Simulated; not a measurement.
# Timings for SiH3SeSCl: r²SCAN0 and HSE06

SiH3SeSCl (SMILES S[SiH](Cl)[SeH]) has 7 atoms, and is taken here as neutral and with spin multiplicity 3, which need not be its ground state. A run at the HSE06-D3(BJ)-ATM/def2-TZVPP level (216 basis functions) finished in 11 s, on 4 threads of an Arm Neoverse V2. Every run below took under a minute.

Neighbour distances include: Si–Se 2.26 Å, Si–Cl 2.05 Å, Si–S 2.12 Å, Se–H 1.47 Å. Single points, computed with an electronic-structure code. Settings: def2-TZVPP (216 functions). Each run used 4 threads of an Arm Neoverse V2.
- HSE06-D3(BJ)-ATM (unrestricted; no search from other starts; also forces): 11 s; energy −3550.50604 hartree, dipole 1.81 D
- r²SCAN0-D3(BJ)-ATM (restricted open-shell): 30 s; energy −3551.09938 hartree

No cost ratio is given, since the runs differ in settings.

The HSE06-D3(BJ)-ATM run was launched with `dft run in.yaml --threads 4 --pin off --events-out ev --progress --plain --max-ram 10444MiB`.

Each time is the wall time of a single run on a host shared with other jobs, which makes it rough. The program was a development build of December 2026, and later builds may differ in speed. Unless noted, its times include a search for a lower state from other starts. Results belong to these settings; their convergence is not shown here.
